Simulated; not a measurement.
What r²SCAN and CCSD(T) cost for Si3H4

Si3H4 (SMILES [Si]#[SiH-][SiH3]) has 7 atoms, and is taken here with a charge of −1 and with spin multiplicity 2. A run at the CCSD(T)/def2-SVPD level (104 basis functions) took 12 s, on 2 threads of an Intel Xeon 6975P-C (Granite Rapids).

Neighbour distances: Si–Si 2.20 to 2.34 Å, Si–H 1.50 to 1.52 Å. Single points, computed with an electronic-structure code. Settings: unrestricted. Each one ran with 2 threads of an Intel Xeon 6975P-C (Granite Rapids).

Method   Basis                        Energy (hartree)  Correlation energy (hartree)  Wall time  Notes
PBE0     def2-TZVPD (165 functions)   −870.50858        –                             6.3 s      also forces
MP2      def2-TZVPPD (212 functions)  −869.44628        −0.34146                      18 s       15 frozen orbitals
CCSD(T)  def2-SVPD (104 functions)    −869.16923        −0.36332                      12 s       15 frozen orbitals

No ratio to PBE0/def2-TZVPD is drawn for MP2/def2-TZVPPD or CCSD(T)/def2-SVPD, since the runs differ in settings. ⟨S²⟩ of the unrestricted determinant reaches 1.23, against 0.75 for a pure spin state. The T1 diagnostic reaches 0.052, so coupled cluster is less dependable here than usual.

Another geometry was used too. Neighbour distances: Si–Si 2.14 to 2.24 Å, Si–H 1.49 to 1.57 Å. Single point, computed with an electronic-structure code. Settings: def2-SVPD (104 functions); unrestricted; no search from other starts. r²SCAN-D4 took 2.3 s on 2 threads of an Intel Xeon 6975P-C (Granite Rapids). Result: energy −870.49267 hartree.

The highest filled level lies above zero in at least one run, where the extra charge is then held only by the finite basis.

The CCSD(T)/def2-SVPD run was launched with:
    dft run input.yaml --threads 2 --pin off --max-ram 4350MiB --events-out events.jsonl --progress --plain --runs-dir runs

Each time is the wall time of a single run on a host shared with other jobs, which makes it rough. The times of the program are those of a development build of December 2026. Unless noted, its times include a search for a lower state from other starts. The results hold for the settings shown, and need not be converged.
